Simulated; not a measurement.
# What PBE and PBE0 cost for C42H16S14

C42H16S14 (SMILES c1cc2sc(-c3cc4sc(-c5cc6sc(-c7cc8sc(-c9cc%10sc(-c%11cc%12sc(-c%13cc%14sccc%14s%13)cc%12s%11)cc%10s9)cc8s7)cc6s5)cc4s3)cc2s1) has 72 atoms, and is taken here as neutral and with spin multiplicity 3, which need not be its ground state. A run at the PBE0-D4/def2-TZVP level (1916 basis functions) needed 71 s, on one NVIDIA H100 GPU and 11 threads of an AMD EPYC 7R13 (Zen 3).

Neighbour distances: C–S 1.74 to 1.77 Å, C–C 1.38 to 1.44 Å, C–H 1.10 Å. Single points, run with an electronic-structure code. Settings: def2-TZVP (1916 functions); unrestricted; no search from other starts; density fitting. Each one ran with one NVIDIA H100 GPU and 11 threads of an AMD EPYC 7R13 (Zen 3).
- PBE-D4 (started from an earlier run): 27 s; energy −7181.35405 hartree
- PBE0-D4: 71 s; energy −7181.81563 hartree

No cost ratio is given, since the runs differ in settings.

The PBE0-D4 run was launched with `dft run in.yaml --threads 11 --pin off --events-out ev --progress --plain --max-ram 174080MiB --backend cuda --devices 0, --max-vram 75GiB`.

Each time is the wall time of a single run on a host shared with other jobs, which makes it rough. The times of the program are those of a development build of December 2026. The results hold for the settings shown, and need not be converged.
